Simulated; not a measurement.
What PBE and PBE0 cost for Pb2H6O5

Pb2H6O5 has 13 atoms, and is taken here with a charge of −1 and with spin multiplicity 2. A run at the PBE0-D4/def2-TZVPD level (366 basis functions) needed 58 s, on 4 threads of an Arm Neoverse V2.

Neighbour distances: Pb–Pb 3.37 Å, Pb–O 2.24 to 2.62 Å, O–H 0.97 to 0.99 Å. No bond of normal length joins Pb2H4O4 and H2O, which come within 1.86 Å. Single points, run with an electronic-structure code. Settings: def2-TZVPD (366 functions); unrestricted; no search from other starts; core potential. Each run used 4 threads of an Arm Neoverse V2.

Method    Energy (hartree)  Wall time  Notes
PBE-D4    −765.51857        20 s       started from an earlier run
BHLYP-D4  −765.38358        2.5 min    started from an earlier run
PBE0-D4   −765.42315        58 s

No ratio to PBE-D4 is drawn for BHLYP-D4 or PBE0-D4, because of different settings or a start from an earlier run. The highest filled level lies above zero in at least one run, where the extra charge is then held only by the finite basis.

The starting geometry is the same as above. Geometry optimisation, computed with an electronic-structure code. Settings: def2-SVPD (227 functions); unrestricted; no search from other starts; core potential. r²SCAN-D4 took 7.7 min on 4 threads of an Arm Neoverse V2. Result: energy −765.40609 hartree.

The highest filled level lies above zero in at least one run, where the extra charge is then held only by the finite basis.

The PBE0-D4/def2-TZVPD run was launched with:
    dft run in.yaml --threads 4 --pin off --events-out ev --progress --plain --max-ram 8704MiB

Times are wall-clock times, each measured once on a host shared with other jobs, which makes it rough. The times of the program are those of a development build of December 2026. Results belong to these settings; their convergence is not shown here.
